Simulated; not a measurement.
# Timings for WH3OClF4: PBE and B3LYP

WH3OClF4 has 10 atoms, and is taken here as neutral and with spin multiplicity 1. A geometry optimisation at the B3LYP/def2-SVP level (135 basis functions) finished in 2.0 min, on 4 threads of an Arm Neoverse V1. Every run below took under five minutes.

Neighbour distances at the start include: W–Cl 2.31 Å, W–F 1.85 to 1.87 Å, W–O 1.90 Å, O–H 0.97 Å. No bond of normal length joins WHOClF4 and H2, which come within 2.22 Å. Geometry optimisation, run with an electronic-structure code. Settings: def2-SVP (135 functions); core potential. B3LYP took 2.0 min on 4 threads of an Arm Neoverse V1. Result: energy −1003.44416 hartree, dipole 3.98 D.

Neighbour distances at the start include: W–Cl 2.32 Å, W–F 1.87 to 1.88 Å, W–O 1.90 Å, O–H 0.97 Å. No bond of normal length joins WHOClF4 and H2, which come within 2.22 Å. Geometry optimisation, run with an electronic-structure code. Settings: def2-SVP (135 functions); core potential. PBE-D4 took 93 s on 4 threads of an Arm Neoverse V2. Result: energy −1002.84237 hartree, dipole 3.14 D.

The B3LYP run was launched with `dft run input.yaml --threads 4 --pin off --max-ram 5120MiB --backend cpu --events-out ev --progress --plain --runs-dir out`.

Times are wall-clock times, each measured once on a host shared with other jobs, which makes it rough. The program was a development build of December 2026, and later builds may differ in speed. Unless noted, its times include a search for a lower state from other starts. Results belong to these settings; their convergence is not shown here.
